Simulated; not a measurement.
# Timings for MgTi2O5: PBE and r²SCAN

The system is a crystal of composition MgTi2O5. A run at the r²SCAN level (16 atoms, 6×6×4 k mesh) finished in 2.1 min, on 1 thread of an Arm Neoverse V1, building on an earlier run. Every run below took under five minutes.

Starting cell: 16 atoms, space group Cmcm, edges of 5.252, 5.252 and 10.108 Å, angles of 90°, 90° and 138.1°, 11.63 Å³ per atom. Relaxation of cell and atoms, computed with an electronic-structure code. Settings: plane waves to 420 eV with PAW; a 6×6×2 k mesh; no spin polarisation. PBE-D3(BJ) took 3.3 min on 1 thread of an Arm Neoverse V1. Result: relaxed volume 11.41 Å³/atom, gap 2.86 eV.

Another cell: 16 atoms, space group Cmcm, edges of 5.295, 5.295 and 10.150 Å, angles of 90°, 90° and 137.9°, 11.93 Å³ per atom. Single point with forces, stress, DOS, populations and fields on a grid, run with an electronic-structure code. Settings: plane waves to 500 eV with PAW; a 6×6×4 k mesh; no spin polarisation; started from an earlier run. r²SCAN took 2.1 min on 1 thread of an Arm Neoverse V1. Result: gap 2.98 eV, pressure −9.8 GPa, largest force 0.946 eV/Å.

The forces show that the atoms are well away from equilibrium.

The r²SCAN run was launched with `dft run input.yaml --threads 1 --pin off --max-ram 2560MiB --backend cpu --events-out ev --progress --plain --runs-dir out`.

Times are wall-clock times, each measured once on a host shared with other jobs, which makes it rough. The times of the program are those of a development build of December 2026. Gaps are read on the k mesh, which can miss the band edges. Results belong to these settings; their convergence is not shown here.
